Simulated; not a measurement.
What PBE and CCSD(T) cost for C12H10HfN2

C12H10HfN2 has 25 atoms, and is taken here as neutral and with spin multiplicity 1. A run at the CCSD(T)/def2-SVP level (278 basis functions) needed 9.5 s, on one NVIDIA H100 GPU and 2 threads of an AMD EPYC 7R13 (Zen 3), building on an earlier run.

Neighbour distances: Hf–C 2.24 to 2.54 Å, C–N 1.18 Å, C–C 1.42 to 1.43 Å, C–H 1.10 Å. Single points, run with an electronic-structure code. Settings: no search from other starts; core potential. Hardware for each run: one NVIDIA H100 GPU and 2 threads of an AMD EPYC 7R13 (Zen 3).

Method     Basis                      Energy (hartree)  Correlation energy (hartree)  HOMO–LUMO gap (eV)  Dipole (D)  Wall time  Notes
PBE-D4     def2-TZVP (534 functions)  −620.42747        –                             3.17                7.26        4.1 s      density fitting; started from an earlier run; also forces
r²SCAN-D4  def2-TZVP (534 functions)  −620.81229        –                             3.47                –           4.3 s      density fitting; started from an earlier run
B3LYP      def2-TZVP (534 functions)  −621.10743        –                             –                   7.53        4.5 s      density fitting; also forces
HSE06-D4   def2-TZVP (534 functions)  −620.39757        –                             4.24                –           3.4 s      density fitting; started from an earlier run
PBE0-D4    def2-TZVP (534 functions)  −620.43193        –                             5.00                –           2.6 s      density fitting; started from an earlier run
MP2        def2-TZVP (534 functions)  −619.48841        −2.59511                      –                   –           3.5 s      14 frozen orbitals; started from an earlier run
RPA@PBE    def2-TZVP (534 functions)  −620.70352        −3.95375                      –                   –           6.0 s      14 frozen orbitals; started from an earlier run
CCSD(T)    def2-SVP (278 functions)   −618.54125        −2.30085                      –                   –           9.5 s      14 frozen orbitals; started from an earlier run

No ratio to PBE-D4/def2-TZVP is drawn for the higher levels, since the runs differ in settings.

The CCSD(T)/def2-SVP run was launched with:
    dft run in.yaml --threads 2 --pin off --events-out ev --progress --plain --max-ram 22528MiB --backend cuda --devices 0, --max-vram 18GiB

Times are wall-clock times, each measured once on a shared host, where other jobs can slow it. Other jobs may have used the GPU too. The times of the program are those of a development build of December 2026. The results hold for the settings shown, and need not be converged.
